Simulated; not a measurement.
How long does CCSD(T) take for CH7NSiTe?

CH7NSiTe (SMILES C[SiH](N)[TeH]) has 11 atoms, and is taken here as neutral and with spin multiplicity 1. A run at the CCSD(T)/def2-TZVPP level (252 basis functions) needed 2.7 min, on 4 threads of an Arm Neoverse V2. Every run below took under five minutes.

Neighbour distances include: Si–Te 2.51 Å, Si–N 1.71 Å, Si–C 1.86 Å, Te–H 1.66 Å. Single points, run with an electronic-structure code. Settings: core potential. Hardware for each run: 4 threads of an Arm Neoverse V2.

Method     Basis                       Energy (hartree)  Correlation energy (hartree)  HOMO–LUMO gap (eV)  Dipole (D)  Wall time  Notes
PBE-D4     def2-TZVPP (252 functions)  −654.42028        –                             4.07                2.12        2.1 s      also forces
r²SCAN-D4  def2-TZVPP (252 functions)  −654.72447        –                             4.54                2.19        3.9 s      also forces
B3LYP-D4   def2-TZVPP (252 functions)  −654.83250        –                             5.45                2.15        3.8 s      also forces
PBE0-D4    def2-TZVPP (252 functions)  −654.48183        –                             5.90                –           2.5 s
ωB97X-V    def2-TZVPP (252 functions)  −654.61021        –                             10.08               –           7.0 s
B2PLYP     def2-TZVPP (252 functions)  −654.31659        –                             –                   –           4.7 s      11 frozen orbitals
MP2        def2-QZVPP (476 functions)  −653.64344        −1.18457                      –                   –           17 s       11 frozen orbitals
CCSD(T)    def2-TZVPP (252 functions)  −653.47705        −1.03399                      –                   –           2.7 min    11 frozen orbitals

At the same numerical settings on the same kind of machine, r²SCAN-D4/def2-TZVPP took about 1.9 times as long as PBE-D4/def2-TZVPP, and B3LYP-D4/def2-TZVPP about 1.8 times. No ratio to PBE-D4/def2-TZVPP is drawn for the other higher levels, since the runs differ in settings.

The CCSD(T)/def2-TZVPP run was launched with:
    dft run in.yaml --threads 4 --pin off --events-out ev --progress --plain --max-ram 10444MiB

Times are wall-clock times, each measured once on a shared host, where other jobs can slow it. The program was a development build of December 2026, and later builds may differ in speed. Unless noted, its times include a search for a lower state from other starts. The results hold for the settings shown, and need not be converged.
